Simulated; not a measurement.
# The cost of calculations on AlSi2H4F2

AlSi2H4F2 (SMILES F[SiH2][Al]([F])[SiH2+]) has 9 atoms, and is taken here with a charge of +1 and with spin multiplicity 1. A run at the r²SCAN-D4/def2-SVP level (102 basis functions) finished in 1.6 s, on 2 threads of an Intel Xeon Platinum 8259CL (Cascade Lake).

Neighbour distances: Al–Si 2.44 to 2.54 Å, Si–F 1.62 Å, Al–F 1.65 Å, Si–H 1.47 to 1.49 Å. Single points, run with an electronic-structure code. Hardware for each run: 2 threads of an Intel Xeon Platinum 8259CL (Cascade Lake).
- r²SCAN-D4 (def2-SVP, 102 functions; no search from other starts): 1.6 s; energy −1022.70364 hartree, HOMO–LUMO gap 2.12 eV
- HF (STO-3G, 41 functions): 0.26 s; energy −1008.48956 hartree

No ratio is drawn from the two times, since the runs differ in settings.

The r²SCAN-D4/def2-SVP run was launched with `dft run input.yaml --threads 2 --pin off --max-ram 4350MiB --events-out events.jsonl --progress --plain --runs-dir runs`.

Each time is the wall time of a single run on a host shared with other jobs, which makes it rough. The program was a development build of December 2026, and later builds may differ in speed. Unless noted, its times include a search for a lower state from other starts. The results hold for the settings shown, and need not be converged.
